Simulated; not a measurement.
# The cost of calculations on C4Br2O4Ru

C4Br2O4Ru has 11 atoms, and is taken here with a charge of +1 and with spin multiplicity 2. A run at the HSE06-D4/def2-TZVP level (384 basis functions) needed 14 s, on one NVIDIA H100 GPU and 2 threads of an AMD EPYC 7R13 (Zen 3), building on an earlier run. Every run below took under a minute.

Neighbour distances: Ru–Br 2.57 Å, Ru–C 1.90 to 1.96 Å, C–O 1.15 Å. Single points, run with an electronic-structure code. Settings: def2-TZVP (384 functions); unrestricted; no search from other starts; core potential. Each one ran with one NVIDIA H100 GPU and 2 threads of an AMD EPYC 7R13 (Zen 3).

| Method | Energy (hartree) | Wall time | Notes |
| --- | --- | --- | --- |
| LDA | −5685.86693 | 21 s | started from an earlier run |
| PBE-D4 | −5695.41778 | 16 s | started from an earlier run |
| r²SCAN-D4 | −5696.40486 | 16 s | started from an earlier run |
| HSE06-D4 | −5695.48180 | 14 s | started from an earlier run |
| PBE0-D4 | −5695.49291 | 24 s |  |
| r²SCAN0-D4 | −5696.23352 | 12 s | started from an earlier run |

No ratio to PBE-D4 is drawn for the higher levels, because of different settings or a start from an earlier run.

The HSE06-D4 run was launched with `dft run in.yaml --threads 2 --pin off --events-out ev --progress --plain --max-ram 22528MiB --backend cuda --devices 0, --max-vram 18GiB`.

Times are wall-clock times, each measured once on a shared host, where other jobs can slow it. Other jobs may have used the GPU too. The times of the program are those of a development build of December 2026. Results belong to these settings; their convergence is not shown here.
